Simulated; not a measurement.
# CH4AlMg: results and run times by method

CH4AlMg (SMILES [CH2-][AlH][MgH]) has 7 atoms, and is taken here with a charge of −1 and with spin multiplicity 1. A run at the CCSD(T)/def2-TZVPPD level (188 basis functions) needed 44 s, on 2 threads of an Arm Neoverse V2. Every run below took under a minute.

Neighbour distances include: Mg–Al 2.71 Å, Al–C 1.85 Å, Al–H 1.63 Å, Mg–H 1.78 Å. Single points, run with an electronic-structure code. Settings: def2-TZVPPD (188 functions). Each one ran with 2 threads of an Arm Neoverse V2.
- PBE-D4: 1.8 s; energy −482.69206 hartree
- r²SCAN-D4: 3.5 s; energy −482.92480 hartree
- B3LYP-D4: 2.6 s; energy −483.06756 hartree
- PBE0-D4: 2.4 s; energy −482.73519 hartree, HOMO–LUMO gap 2.85 eV
- ωB97M-V: 9.0 s; energy −482.94059 hartree
- CCSD(T) (7 frozen orbitals): 44 s; energy −482.21982 hartree, correlation energy −0.54227 hartree

At the same numerical settings on the same kind of machine, r²SCAN-D4 took about 1.9 times as long as PBE-D4, ωB97M-V about 5.0 times and CCSD(T) about 24 times.

The CCSD(T) run was launched with `dft run in.yaml --threads 2 --pin off --events-out ev --progress --plain --max-ram 4352MiB`.

Each time is the wall time of a single run on a host shared with other jobs, which makes it rough. The times of the program are those of a development build of December 2026. Unless noted, its times include a search for a lower state from other starts. Results belong to these settings; their convergence is not shown here.
